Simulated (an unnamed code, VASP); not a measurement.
# Ta2Cu2N4 at 2 levels of theory: results, times and hardware

The system is a slab of composition Ta2Cu2N4. A run at the r²SCAN level (8 atoms, 6×3×1 k mesh) needed 44 min in VASP, with 1 MPI rank on an Intel Xeon.

Starting cell: 8 atoms, edges of 7.432, 3.202 and 20.498 Å, angles of 90°, 90° and 76.5°. Relaxation of the atoms, computed with the unnamed code. Further output: DOS, populations and fields on a grid. Settings: plane waves to 420 eV with PAW; a 3×6×1 k mesh; spin-polarised; started from an earlier run. PBEsol result: gap 0.89 eV.

Another structure of this composition: 8 atoms, edges of 3.169, 6.336 and 17.388 Å, angles of 90°, 90° and 102.9°. Single point with forces, stress and populations, computed with VASP 6.6.1. Settings: plane waves to 580 eV with PAW (Cu, N, Ta_pv); a 6×3×1 k mesh; spin-polarised. r²SCAN took 44 min with 1 MPI rank on an Intel Xeon. Result: gap 0.07 eV, largest force 9.031 eV/Å, net moment 2.01 μB.

The forces show that the atoms are well away from equilibrium. The time of r²SCAN includes a first step with PBE, which took 13 min.

Each step of the r²SCAN run was launched with `mpirun -np 1 vasp_std > vasp.out`.

Each time is the wall time of a single run on a host shared with other jobs, which makes it rough. Gaps lie between the cell's highest filled and lowest empty level on the k mesh. Some runs may not have reached the lowest state. The results hold for the settings shown, and need not be converged.
